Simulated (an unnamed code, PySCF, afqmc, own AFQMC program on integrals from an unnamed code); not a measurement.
# The cost of calculations on CH2N

CH2N has 4 atoms, and is taken here with a charge of +1 and with spin multiplicity 3, which need not be its ground state. A run at the CCSD(T)/def2-QZVPP level (174 basis functions) took 30 s in the unnamed code, on 4 threads of an Arm Neoverse V2.

Neighbour distances: C–N 1.43 Å, N–H 1.03 Å, C–H 1.09 Å. Single points, computed with the unnamed code. Settings: unrestricted.

| Method | Basis | Energy (hartree) | Correlation energy (hartree) | Wall time | Hardware | Notes |
| --- | --- | --- | --- | --- | --- | --- |
| PBE | cc-pVDZ (38 functions) | −93.38267 | – | 1.0 s | 1 thread, Arm Neoverse V1 |  |
| r²SCAN | cc-pVDZ (38 functions) | −93.45130 | – | 2.0 s | 1 thread, Arm Neoverse V1 |  |
| HF | cc-pVDZ (38 functions) | −93.00217 | – | 0.33 s | 1 thread, Arm Neoverse V1 |  |
| B3LYP | cc-pVDZ (38 functions) | −93.50045 | – | 0.90 s | 1 thread, Arm Neoverse V1 |  |
| PBE0 | cc-pVDZ (38 functions) | −93.38832 | – | 0.87 s | 1 thread, Arm Neoverse V1 |  |
| ωB97M-V | cc-pVDZ (38 functions) | −93.45620 | – | 4.3 s | 1 thread, Arm Neoverse V1 |  |
| B2PLYP | cc-pVDZ (38 functions) | −93.40644 | – | 1.1 s | 1 thread, Arm Neoverse V1 | 2 frozen orbitals |
| RPA@PBE | cc-pVDZ (38 functions) | −93.38224 | −0.40378 | 1.7 s | 1 thread, Arm Neoverse V1 | 2 frozen orbitals |
| CCSD(T) | cc-pVDZ (38 functions) | −93.25931 | −0.25715 | 2.0 s | 1 thread, Arm Neoverse V1 | 2 frozen orbitals |
| CCSD(T) | def2-TZVPP (90 functions) | −93.33751 | −0.30811 | 9.0 s | 1 × NVIDIA H100 + 2 threads, AMD EPYC 7R13 (Zen 3) | 2 frozen orbitals |
| CCSD(T) | def2-QZVPP (174 functions) | −93.35851 | −0.32509 | 30 s | 4 threads, Arm Neoverse V2 | 2 frozen orbitals |
| CCSDT(Q) | cc-pVDZ (38 functions) | −93.26364 | −0.26147 | 34 s | 1 thread, Arm Neoverse V1 | 2 frozen orbitals |

No ratio to PBE/cc-pVDZ is drawn for the higher levels, because of different hardware or settings or searches for a lower state. CCSDT(Q)/cc-pVDZ lies 4.33 millihartree below CCSD(T)/cc-pVDZ. The T1 diagnostic reaches 0.048, so coupled cluster is less dependable here than usual.

Another geometry was used too. Neighbour distances: C–N 1.22 Å, N–H 1.03 Å, C–H 1.11 Å. Single points, computed with PySCF 2.14.0 (with in-house routines). Settings: unrestricted. Each one ran with 1 thread of an Arm Neoverse V1.

| Method | Basis | Energy (hartree) | Correlation energy (hartree) | Notes |
| --- | --- | --- | --- | --- |
| HF | jun-cc-pV(T+d)Z (106 functions) | −93.05258 | – | density fitting |
| ωB97X-D3(BJ) | ma-def2-TZVP (82 functions) | −93.57838 | – | density fitting |
| MP2 | jun-cc-pV(T+d)Z (106 functions) | −93.32252 | −0.26992 | 2 frozen orbitals |
| CCSD(T) | jun-cc-pV(T+d)Z (106 functions) | −93.36266 | −0.31006 | 2 frozen orbitals |

No ratio to HF/jun-cc-pV(T+d)Z is drawn for ωB97X-D3(BJ)/ma-def2-TZVP, MP2/jun-cc-pV(T+d)Z or CCSD(T)/jun-cc-pV(T+d)Z, since the runs differ in settings. MP2/jun-cc-pV(T+d)Z gives 87 % of the correlation energy of CCSD(T)/jun-cc-pV(T+d)Z.

Another geometry was used too. Neighbour distances: C–N 1.23 Å, N–H 1.02 Å, C–H 1.10 Å. Single point, run with afqmc (an in-house AFQMC program). Settings: cc-pVDZ (38 functions); unrestricted; 10 correlated electrons; integrals made beforehand. AFQMC/HF (phaseless, with the HF trial state; statistical error 2.38 millihartree) result: energy −93.25916 hartree.

The CCSD(T)/def2-QZVPP run was launched with `dft run in.yaml --threads 4 --pin off --events-out ev --progress --plain --max-ram 9574MiB`.

Times are wall-clock times, each measured once on a host shared with other jobs, which makes it rough. Other jobs may have used the GPU too. The unnamed code was a development build of December 2026, and later builds may differ in speed. Unless noted, its times include a search for a lower state from other starts. Results belong to these settings; their convergence is not shown here.
